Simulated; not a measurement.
Timings for Mg8O8: PBE and PBE0

Mg8O8 has 16 atoms, and is taken here with a charge of +1 and with spin multiplicity 2. A run at the PBE0-D4/def2-SVP level (256 basis functions) needed 77 s, on 4 threads of an Arm Neoverse V2. Every run below took under five minutes.

Neighbour distances: Mg–Mg 2.67 to 2.85 Å, Mg–O 1.85 to 2.11 Å. Single points, run with an electronic-structure code. Settings: def2-SVP (256 functions); unrestricted; no search from other starts. Hardware for each run: 4 threads of an Arm Neoverse V2.

Method   Energy (hartree)  Wall time  Notes
PBE-D4   −2200.41068       61 s       started from an earlier run
PBE0-D4  −2200.50694       77 s

No cost ratio is given, since the runs differ in settings.

The PBE0-D4 run was launched with:
    dft run in.yaml --threads 4 --pin off --events-out ev --progress --plain --max-ram 6963MiB

Each time is the wall time of a single run on a shared host, where other jobs can slow it. The times of the program are those of a development build of December 2026. Results belong to these settings; their convergence is not shown here.
